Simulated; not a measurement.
# C24H12: results and run times by method

C24H12 has 36 atoms, and is taken here with a charge of +2 and with spin multiplicity 3, which need not be its ground state. A run at the B3LYP/def2-TZVP level (816 basis functions) took 3.4 min, on 8 threads of an Arm Neoverse V1. Every run below took under five minutes.

Neighbour distances: C–C 1.39 to 1.44 Å, C–H 1.09 Å. Single points, run with an electronic-structure code. Settings: def2-TZVP (816 functions); unrestricted. Each one ran with 8 threads of an Arm Neoverse V1.

| Method | Energy (hartree) | Wall time |
| --- | --- | --- |
| PBE | −920.39700 | 94 s |
| B3LYP | −921.55338 | 3.4 min |
| PBE0 | −920.46149 | 4.0 min |

No ratio to PBE is drawn for B3LYP or PBE0, because of searches for a lower state.

The B3LYP run was launched with `dft run input.yaml --threads 8 --pin off --max-ram 20480MiB --backend cpu --events-out ev --progress --plain --runs-dir out`.

Each time is the wall time of a single run on a host shared with other jobs, which makes it rough. The times of the program are those of a development build of December 2026. Unless noted, its times include a search for a lower state from other starts. The results hold for the settings shown, and need not be converged.
